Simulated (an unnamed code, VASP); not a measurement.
Mg2SbAs3 at 2 levels of theory: results, times and hardware

The system is a crystal of composition Mg2SbAs3. A relaxation of cell and atoms at the r²SCAN+rVV10 level (6 atoms, 4×4×6 k mesh) finished in 63 min in VASP, with 1 MPI rank on an AMD EPYC (Zen 5).

Starting cell: 6 atoms, space group Cmmm, edges of 7.291, 7.291 and 3.695 Å, angles of 90°, 90° and 135°, 23.13 Å³ per atom. Relaxation of cell and atoms, run with VASP 6.6.1. Settings: plane waves to 660 eV with PAW (As, Mg, Sb); a 4×4×6 k mesh; no spin polarisation. r²SCAN+rVV10 took 63 min with 1 MPI rank on an AMD EPYC (Zen 5). Result: relaxed volume 23.38 Å³/atom, no gap.

The time of r²SCAN+rVV10 includes a first relaxation with PBE, which took 8.8 min.

Starting cell: 6 atoms, space group Cmmm, edges of 6.492, 6.492 and 4.369 Å, angles of 90°, 90° and 129.4°, 23.71 Å³ per atom. Relaxation of cell and atoms, computed with the unnamed code. Settings: plane waves to 420 eV with PAW; a 4×4×6 k mesh; no spin polarisation; PBEsol. Result: relaxed volume 23.13 Å³/atom, no gap.

Each step of the r²SCAN+rVV10 run was launched with:
    mpirun -np 1 vasp_std > vasp.out

Each time is the wall time of a single run on a host shared with other jobs, which makes it rough. The unnamed code was a development build of December 2026. Results belong to these settings; their convergence is not shown here.
